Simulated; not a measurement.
# How long does CCSD(T) take for Si2H3OClF?

Si2H3OClF (SMILES F[SiH]O[SiH2]Cl) has 8 atoms, and is taken here as neutral and with spin multiplicity 2. A run at the CCSD(T)/def2-TZVPP level (230 basis functions) finished in 13 min, on 4 threads of an Arm Neoverse V2.

Neighbour distances: Si–Cl 2.05 Å, Si–F 1.60 Å, Si–O 1.63 Å, Si–H 1.48 to 1.49 Å. Single points, run with an electronic-structure code. Settings: unrestricted. Hardware for each run: 4 threads of an Arm Neoverse V2.

| Method | Basis | Energy (hartree) | Correlation energy (hartree) | Dipole (D) | Wall time | Notes |
| --- | --- | --- | --- | --- | --- | --- |
| LDA | def2-TZVPP (230 functions) | −1211.33562 | – | – | 1.4 s |  |
| revPBE-D4 | def2-TZVPP (230 functions) | −1216.07269 | – | – | 2.5 s |  |
| B97M-V | def2-TZVPP (230 functions) | −1215.99943 | – | – | 11 s |  |
| r²SCAN-D4 | def2-TZVPP (230 functions) | −1216.17427 | – | 1.36 | 6.5 s | also forces |
| HSE06-D4 | def2-TZVPP (230 functions) | −1215.73259 | – | – | 4.4 s |  |
| PBE0-D4 | def2-TZVPP (230 functions) | −1215.76110 | – | – | 4.2 s |  |
| ωB97X-V | def2-TZVPP (230 functions) | −1216.10591 | – | – | 9.5 s |  |
| PBE-QIDH | def2-TZVPP (230 functions) | −1215.48484 | – | – | 5.5 s | 17 frozen orbitals |
| MP2 | def2-QZVPP (414 functions) | −1214.72150 | −0.96418 | – | 17 s | 17 frozen orbitals |
| RPA@PBE | def2-TZVPP (230 functions) | −1215.08248 | −1.43983 | – | 4.8 s | 17 frozen orbitals |
| CCSD(T) | def2-TZVPP (230 functions) | −1214.67151 | −0.95502 | – | 13 min | 17 frozen orbitals |

No ratio to LDA/def2-TZVPP is drawn for the higher levels, because of different settings or searches for a lower state.

The CCSD(T)/def2-TZVPP run was launched with `dft run in.yaml --threads 4 --pin off --events-out ev --progress --plain --max-ram 10444MiB`.

Times are wall-clock times, each measured once on a host shared with other jobs, which makes it rough. The program was a development build of December 2026, and later builds may differ in speed. Unless noted, its times include a search for a lower state from other starts. Results belong to these settings; their convergence is not shown here.
